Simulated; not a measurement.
# KBF3: results and run times by method

KBF3 (SMILES FB(F)F.[K+]) has 5 atoms, and is taken here with a charge of +1 and with spin multiplicity 1. A run at the CCSD(T)/def2-TZVPPD level (193 basis functions) needed 59 s, on 4 threads of an Arm Neoverse V1.

Neighbour distances: B–F 1.30 to 1.35 Å. No bond of normal length joins K and BF3, which come within 5.35 Å. Single points, run with an electronic-structure code. Settings: def2-TZVPPD (193 functions). Each run used 4 threads of an Arm Neoverse V1.

| Method | Energy (hartree) | Correlation energy (hartree) | HOMO–LUMO gap (eV) | Wall time | Notes |
| --- | --- | --- | --- | --- | --- |
| PBE-D4 | −923.91697 | – | – | 1.4 s |  |
| r²SCAN-D4 | −924.28966 | – | – | 2.6 s |  |
| B3LYP-D4 | −924.47943 | – | – | 2.0 s |  |
| PBE0-D4 | −923.97143 | – | 9.05 | 1.8 s |  |
| ωB97M-V | −924.36110 | – | – | 6.0 s |  |
| CCSD(T) | −923.37964 | −1.02830 | – | 59 s | 9 frozen orbitals |

With matching settings and hardware, r²SCAN-D4 took about 1.9 times as long as PBE-D4, ωB97M-V about 4.5 times and CCSD(T) about 44 times.

The CCSD(T) run was launched with `dft run in.yaml --threads 4 --pin off --events-out ev --progress --plain --max-ram 9574MiB`.

Each time is the wall time of a single run on a shared host, where other jobs can slow it. The program was a development build of December 2026, and later builds may differ in speed. Unless noted, its times include a search for a lower state from other starts. The results hold for the settings shown, and need not be converged.
